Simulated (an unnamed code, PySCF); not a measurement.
# CH11ClSi4 at 3 levels of theory: results, times and hardware

CH11ClSi4 (SMILES [SiH3]C[SiH]([SiH3])[SiH2]Cl) has 17 atoms, and is taken here as neutral and with spin multiplicity 1. An NMR calculation at the PBE0/pcSseg-1 level (192 basis functions) finished in PySCF.

Neighbour distances include: Si–Cl 2.04 Å, Si–Si 2.32 to 2.33 Å, Si–C 1.90 to 1.92 Å, Si–H 1.46 to 1.48 Å. Single points, computed with the unnamed code. Hardware for each run: 4 threads of an Intel Xeon Platinum 8375C (Ice Lake).
- r²SCAN-D4 (def2-SVP, 159 functions; no search from other starts): 1.6 s; energy −1662.23786 hartree
- HF (STO-3G, 61 functions): 0.24 s; energy −1640.91997 hartree

No cost ratio is given, since the runs differ in settings.

Another geometry was used too. Neighbour distances include: Si–Cl 2.04 Å, Si–Si 2.32 to 2.33 Å, Si–C 1.90 to 1.92 Å, Si–H 1.46 to 1.49 Å. NMR calculation with field gradients and fields on a grid, run with PySCF 2.14.0 (with in-house routines). Settings: pcSseg-1 (192 functions); density fitting; PBE0. Result: mean C shielding 200.6 ppm, mean H shielding 28.24 ppm, HOMO–LUMO gap 7.17 eV.

The r²SCAN-D4/def2-SVP run was launched with `dft run input.yaml --threads 4 --pin off --max-ram 7830MiB --events-out events.jsonl --progress --plain --runs-dir runs`.

Times are wall-clock times, each measured once on a shared host, where other jobs can slow it. The unnamed code was a development build of December 2026, and later builds may differ in speed. Unless noted, its times include a search for a lower state from other starts. Results belong to these settings; their convergence is not shown here.
